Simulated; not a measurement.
# Timings for CH2OS2: PBE, CCSD(T) and more

CH2OS2 has 6 atoms, and is taken here as neutral and with spin multiplicity 1. A run at the CCSD(T)/def2-TZVPP level (174 basis functions) finished in 42 s, on 2 threads of an Arm Neoverse V2. Every run below took under a minute.

Neighbour distances: S–O 1.63 Å, C–S 1.53 Å, S–H 1.35 Å, O–H 0.99 Å. No bond of normal length joins H2SO and CS, which come within 1.91 Å. Single points, computed with an electronic-structure code. Settings: def2-TZVPP (174 functions). Hardware for each run: 2 threads of an Arm Neoverse V2.

| Method | Energy (hartree) | Correlation energy (hartree) | HOMO–LUMO gap (eV) | Wall time | Notes |
| --- | --- | --- | --- | --- | --- |
| PBE-D4 | −910.42190 | – | – | 1.8 s |  |
| r²SCAN-D4 | −910.76447 | – | – | 4.0 s |  |
| B3LYP-D4 | −910.92401 | – | – | 2.7 s |  |
| PBE0-D4 | −910.47227 | – | 4.61 | 2.8 s |  |
| ωB97M-V | −910.80318 | – | – | 8.0 s |  |
| CCSD(T) | −909.72648 | −0.81533 | – | 42 s | 12 frozen orbitals |

On like hardware and at like settings, r²SCAN-D4 took about 2.3 times as long as PBE-D4, ωB97M-V about 4.6 times and CCSD(T) about 24 times.

The CCSD(T) run was launched with `dft run in.yaml --threads 2 --pin off --events-out ev --progress --plain --max-ram 4352MiB`.

Each time is the wall time of a single run on a host shared with other jobs, which makes it rough. The times of the program are those of a development build of December 2026. Unless noted, its times include a search for a lower state from other starts. The results hold for the settings shown, and need not be converged.
